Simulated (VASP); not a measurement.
# How long does r²SCAN take for Ir4C?

The system is a slab of composition Ir4C. A run at the r²SCAN level (5 atoms, 11×11×1 k mesh) needed 11 min in VASP, with 1 MPI rank on an Intel Xeon.

Cell: 5 atoms, edges of 2.737, 3.870 and 19.460 Å, angles of 90°. Single point with forces, stress and fields on a grid, computed with VASP 6.6.1. Settings: plane waves to 520 eV with PAW (C, Ir); a 10×7×1 k mesh; no spin polarisation. PBE took 3.7 min with 1 MPI rank on an AMD EPYC (Zen 5). Result: no gap, largest force 2.803 eV/Å.

The forces show that the atoms are well away from equilibrium.

Another structure of this composition: 5 atoms, edges of 2.718, 2.718 and 24.766 Å, angles of 90°. Single point with forces and stress, computed with VASP 6.6.1. Settings: plane waves to 520 eV with PAW (C, Ir); an 11×11×1 k mesh; no spin polarisation. r²SCAN took 11 min with 1 MPI rank on an Intel Xeon. Result: no gap, largest force 1.031 eV/Å.

The forces show that the atoms are well away from equilibrium. The time of r²SCAN includes a first step with PBE, which took 2.3 min.

Each step of the r²SCAN run was launched with `mpirun -np 1 vasp_std > vasp.out`.

Each time is the wall time of a single run on a shared host, where other jobs can slow it. The results hold for the settings shown, and need not be converged.
